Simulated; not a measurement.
# Timings for MgCrAlS4: PBE and r²SCAN

The system is a crystal of composition MgCrAlS4. A run at the r²SCAN level (14 atoms, 6×6×6 k mesh) took 8.0 min, on 1 thread of an Arm Neoverse V2.

Cell: 14 atoms, space group Imma, edges of 7.235 Å, angles of 120.2°, 119.8° and 90°, 19.12 Å³ per atom. Single points with forces, stress, populations and field gradients, run with an electronic-structure code. Settings: a 6×6×6 k mesh; spin-polarised. Each run used 1 thread of an Arm Neoverse V2.

| Method | Basis | Gap (eV) | Pressure (GPa) | Largest force (eV/Å) | Net moment (μB) | Wall time | Notes |
| --- | --- | --- | --- | --- | --- | --- | --- |
| PBE | PAW, 420 eV | 1.35 | −0.3 | 0.034 | 6.00 | 3.3 min | also fields on a grid |
| r²SCAN | PAW, 500 eV | 1.87 | −1.2 | 0.149 | 6.00 | 8.0 min |  |

No cost ratio is given, since the runs differ in settings.

The r²SCAN run was launched with `dft run input.yaml --threads 1 --pin off --max-ram 3072MiB --backend cpu --events-out ev --progress --plain --runs-dir out`.

Times are wall-clock times, each measured once on a host shared with other jobs, which makes it rough. The times of the program are those of a development build of December 2026. With spin, its times can include a search for a lower state. Gaps are read on the k mesh, which can miss the band edges. The results hold for the settings shown, and need not be converged.
